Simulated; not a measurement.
Ta3P3: results and run times by method

Ta3P3 has 6 atoms, and is taken here as neutral and with spin multiplicity 1. A run at the CCSD(T)/def2-SVP level (150 basis functions) needed 88 s, on 4 threads of an Arm Neoverse V1, building on an earlier run.

Neighbour distances: Ta–Ta 2.48 to 2.51 Å, Ta–P 2.46 to 2.70 Å, P–P 2.23 Å. Single points, computed with an electronic-structure code. Settings: no search from other starts; core potential; started from an earlier run. Hardware for each run: 4 threads of an Arm Neoverse V1.

Method     Basis                      Energy (hartree)  Correlation energy (hartree)  HOMO–LUMO gap (eV)  Dipole (D)  Wall time  Notes
PBE-D4     def2-TZVP (231 functions)  −1194.88058       –                             1.35                –           4.7 s
r²SCAN-D4  def2-TZVP (231 functions)  −1195.21975       –                             1.56                –           12 s
PBE0-D4    def2-TZVP (231 functions)  −1194.78953       –                             2.68                2.36        12 s       also forces
ωB97M-V    def2-TZVP (231 functions)  −1194.82438       –                             5.70                –           26 s
B2PLYP     def2-TZVP (231 functions)  −1194.49651       –                             –                   –           15 s       15 frozen orbitals
MP2        def2-TZVP (231 functions)  −1193.03832       −1.72907                      –                   –           9.5 s      15 frozen orbitals
RPA@PBE    def2-TZVP (231 functions)  −1193.42466       −2.22840                      –                   –           13 s       15 frozen orbitals
CCSD(T)    def2-SVP (150 functions)   −1192.25905       −1.36007                      –                   –           88 s       15 frozen orbitals

No ratio to PBE-D4/def2-TZVP is drawn for the higher levels, because of different settings or a start from an earlier run.

The CCSD(T)/def2-SVP run was launched with:
    dft run in.yaml --threads 4 --pin off --events-out ev --progress --plain --max-ram 4787MiB

Times are wall-clock times, each measured once on a shared host, where other jobs can slow it. The program was a development build of December 2026, and later builds may differ in speed. Results belong to these settings; their convergence is not shown here.
